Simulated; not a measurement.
C5H9B: results and run times by method

C5H9B (SMILES BC(C)CC#C) has 15 atoms, and is taken here as neutral and with spin multiplicity 1. A run at the CCSD(T)/def2-SVP level (129 basis functions) finished in 49 s, on 2 threads of an AMD EPYC (Zen 3). Every run below took under a minute.

Neighbour distances: C–C 1.21 to 1.54 Å, B–C 1.56 Å, C–H 1.07 to 1.12 Å, B–H 1.21 Å. Single points, run with an electronic-structure code. Each one ran with 2 threads of an AMD EPYC (Zen 3).

Method   Basis                       Energy (hartree)  Correlation energy (hartree)  Wall time  Notes
MP2      def2-TZVPP (312 functions)  −220.18005        −0.92453                      25 s       6 frozen orbitals
CCSD(T)  def2-SVP (129 functions)    −219.87300        −0.85635                      49 s       6 frozen orbitals

No cost ratio is given, since the runs differ in settings.

Another geometry was used too. Neighbour distances: C–C 1.20 to 1.54 Å, B–C 1.58 Å, C–H 1.05 to 1.10 Å, B–H 1.17 Å. Single point, run with an electronic-structure code. Settings: def2-SVP (129 functions); no search from other starts. r²SCAN-D4 took 5.7 s on 2 threads of an AMD EPYC (Zen 3). Result: energy −220.38668 hartree, HOMO–LUMO gap 4.70 eV.

The CCSD(T)/def2-SVP run was launched with:
    dft run input.yaml --threads 2 --pin off --max-ram 5220MiB --events-out events.jsonl --progress --plain --runs-dir runs

Each time is the wall time of a single run on a host shared with other jobs, which makes it rough. The times of the program are those of a development build of December 2026. Unless noted, its times include a search for a lower state from other starts. Results belong to these settings; their convergence is not shown here.
